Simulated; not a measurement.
# InSi3H7: results and run times by method

InSi3H7 (SMILES [SiH3][SiH2][SiH-][InH+]) has 11 atoms, and is taken here as neutral and with spin multiplicity 1. A run at the r²SCAN-D4/def2-SVP level (115 basis functions) needed 1.9 s, on 2 threads of an Intel Xeon 6975P-C (Granite Rapids). Every run below took under ten seconds.

Neighbour distances: In–Si 2.80 Å, Si–Si 2.32 to 2.35 Å, In–H 2.11 Å, Si–H 1.46 to 1.53 Å. Single points, computed with an electronic-structure code. Each one ran with 2 threads of an Intel Xeon 6975P-C (Granite Rapids).

| Method | Basis | Energy (hartree) | HOMO–LUMO gap (eV) | Wall time | Notes |
| --- | --- | --- | --- | --- | --- |
| r²SCAN-D4 | def2-SVP (115 functions) | −1062.45995 | 2.34 | 1.9 s | no search from other starts; core potential |
| HF | STO-3G (61 functions) | −6543.63619 | – | 0.40 s |  |

No ratio is drawn from the two times, since the runs differ in settings.

The r²SCAN-D4/def2-SVP run was launched with `dft run input.yaml --threads 2 --pin off --max-ram 4350MiB --events-out events.jsonl --progress --plain --runs-dir runs`.

Times are wall-clock times, each measured once on a host shared with other jobs, which makes it rough. The times of the program are those of a development build of December 2026. Unless noted, its times include a search for a lower state from other starts. The results hold for the settings shown, and need not be converged.
